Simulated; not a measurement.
# Mo18NHS35 at 3 levels of theory: results, times and hardware

The system is a supercell of composition Mo18NHS35 with a charge of +1 per cell. A run at the HSE06 level (55 atoms, 1×1×1 shifted k mesh) finished in 63 s, on one NVIDIA H100 GPU and 2 threads of an AMD EPYC 7R13 (Zen 3), building on an earlier run.

Cell: 55 atoms, edges of 9.367, 9.367 and 12.083 Å, angles of 90°, 90° and 120°, 16.69 Å³ per atom. Single points with forces, run with an electronic-structure code. Settings: a 1×1×1 shifted k mesh; spin-polarised; total moment held. Hardware for each run: one NVIDIA H100 GPU and 2 threads of an AMD EPYC 7R13 (Zen 3).

| Method | Basis | Gap (eV) | Largest force (eV/Å) | Net moment (μB) | Wall time | Notes |
| --- | --- | --- | --- | --- | --- | --- |
| PBE | PAW (an earlier set), 550 eV | 0.05 | 0.026 | 1.00 | 3.3 s |  |
| r²SCAN | PAW (an earlier set), 500 eV | 0.08 | 0.286 | 1.00 | 14 s |  |
| HSE06 | PAW (an earlier set), 420 eV | 0.34 | 0.602 | 1.00 | 63 s | started from an earlier run; also populations, field gradients and analysis of states |

No ratio to PBE is drawn for r²SCAN or HSE06, since the runs differ in settings. At one k point in this cell, the results of HSE06 may be off.

Each time is the wall time of a single run on a shared host, where other jobs can slow it. Other jobs may have used the GPU too. The times of the program are those of a development build of December 2026. With spin, its times can include a search for a lower state. Gaps lie between the cell's highest filled and lowest empty level on the k mesh. The 1×1×1 mesh is coarse, and a denser one would cost more. Results belong to these settings; their convergence is not shown here.
